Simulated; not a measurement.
# Timings for CH5GaSi2: HF and r²SCAN

CH5GaSi2 has 9 atoms, and is taken here as neutral and with spin multiplicity 1. A run at the r²SCAN-D4/def2-SVP level (107 basis functions) took 1.4 s, on 2 threads of an Intel Xeon Platinum 8488C (Sapphire Rapids). Every run below took under ten seconds.

Neighbour distances include: Ga–Si 2.47 to 2.90 Å, Ga–C 2.14 Å, Si–Si 2.38 Å, Si–H 1.51 to 1.60 Å. Single points, computed with an electronic-structure code. Each run used 2 threads of an Intel Xeon Platinum 8488C (Sapphire Rapids).
- r²SCAN-D4 (def2-SVP, 107 functions; no search from other starts): 1.4 s; energy −2544.30168 hartree, HOMO–LUMO gap 1.15 eV
- HF (STO-3G, 46 functions): 0.44 s; energy −2512.19585 hartree

No cost ratio is given, since the runs differ in settings.

The r²SCAN-D4/def2-SVP run was launched with `dft run input.yaml --threads 2 --pin off --max-ram 4350MiB --events-out events.jsonl --progress --plain --runs-dir runs`.

Times are wall-clock times, each measured once on a host shared with other jobs, which makes it rough. The times of the program are those of a development build of December 2026. Unless noted, its times include a search for a lower state from other starts. Results belong to these settings; their convergence is not shown here.
